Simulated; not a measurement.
# The cost of calculations on In2H6S2

In2H6S2 has 10 atoms, and is taken here as neutral and with spin multiplicity 1. A run at the r²SCAN-D4/def2-SVP level (118 basis functions) needed 1.6 s, on 2 threads of an Intel Xeon Platinum 8488C (Sapphire Rapids). Every run below took under ten seconds.

Neighbour distances: In–In 3.25 Å, In–S 2.39 to 2.60 Å, In–H 1.69 to 1.86 Å, S–H 1.33 Å. Single points, computed with an electronic-structure code. Hardware for each run: 2 threads of an Intel Xeon Platinum 8488C (Sapphire Rapids).

| Method | Basis | Energy (hartree) | HOMO–LUMO gap (eV) | Wall time | Notes |
| --- | --- | --- | --- | --- | --- |
| r²SCAN-D4 | def2-SVP (118 functions) | −1180.12634 | 4.35 | 1.6 s | no search from other starts; core potential |
| HF | STO-3G (78 functions) | −12155.69768 | – | 1.0 s |  |

No cost ratio is given, since the runs differ in settings.

The r²SCAN-D4/def2-SVP run was launched with `dft run input.yaml --threads 2 --pin off --max-ram 5220MiB --events-out events.jsonl --progress --plain --runs-dir runs`.

Times are wall-clock times, each measured once on a host shared with other jobs, which makes it rough. The program was a development build of December 2026, and later builds may differ in speed. Unless noted, its times include a search for a lower state from other starts. Results belong to these settings; their convergence is not shown here.
